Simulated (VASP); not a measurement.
# FeSi15C16H at 3 levels of theory: results, times and hardware

The system is a supercell of composition FeSi15C16H with a charge of +1 per cell. A run at the HSE06 level (33 atoms, 1×1×1 shifted k mesh) took 6.3 min in VASP, with 1 MPI rank on an Intel Xeon Platinum 8488C (Sapphire Rapids). Every run below took under ten minutes.

Cell: 33 atoms, edges of 6.188, 6.188 and 10.129 Å, angles of 90°, 90° and 120°, 10.18 Å³ per atom. Single points with forces and stress, run with VASP 6.6.1. Settings: no spin polarisation.

| Method | Basis | k mesh | Largest force (eV/Å) | Wall time | Hardware | Notes |
| --- | --- | --- | --- | --- | --- | --- |
| PBE | PAW (C, Fe, H, Si), 520 eV | 1×1×1 | 1.287 | 80 s | 1 MPI rank, AMD EPYC (Zen 5) | also fields on a grid |
| r²SCAN | PAW (C, Fe, H, Si), 580 eV | 1×1×1 shifted | 0.349 | 3.5 min | 1 MPI rank, Intel Xeon Platinum 8488C (Sapphire Rapids) | symmetry off |
| HSE06 | PAW (C, Fe, H, Si), 520 eV | 1×1×1 shifted | 0.336 | 6.3 min | 1 MPI rank, Intel Xeon Platinum 8488C (Sapphire Rapids) | PRECFOCK = Fast; symmetry off |

No ratio to PBE is drawn for r²SCAN or HSE06, since the runs differ in hardware and settings. The times of r²SCAN and HSE06 include a first step with PBE, which took 77 s and 66 s.

Each step of the HSE06 run was launched with `mpirun -np 1 vasp_std > vasp.out`.

Each time is the wall time of a single run on a shared host, where other jobs can slow it. The 1×1×1 mesh is coarse, and a denser one would cost more. The results hold for the settings shown, and need not be converged.
